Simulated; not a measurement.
# Timings for LuHfRu2: PBE and r²SCAN

The system is a crystal of composition LuHfRu2. A relaxation of cell and atoms at the r²SCAN level (4 atoms, 12×12×12 k mesh) needed 3.8 min, on 1 thread of an Arm Neoverse V1. Every run below took under five minutes.

Starting cell: 4 atoms, space group Fm-3m, edges of 4.653 Å, angles of 60°, 17.81 Å³ per atom. Relaxations of cell and atoms, run with an electronic-structure code. Settings: a 12×12×12 k mesh; no spin polarisation.
- PBE (plane waves to 420 eV with PAW): 75 s on 1 thread of an Arm Neoverse V2; relaxed volume 17.72 Å³/atom, no gap
- r²SCAN (plane waves to 500 eV with PAW): 3.8 min on 1 thread of an Arm Neoverse V1; relaxed volume 17.38 Å³/atom, no gap

No cost ratio is given, since the runs differ in hardware and settings.

The r²SCAN run was launched with `dft run input.yaml --threads 1 --pin off --max-ram 2560MiB --backend cpu --events-out ev --progress --plain --runs-dir out`.

Times are wall-clock times, each measured once on a shared host, where other jobs can slow it. The times of the program are those of a development build of December 2026. The results hold for the settings shown, and need not be converged.
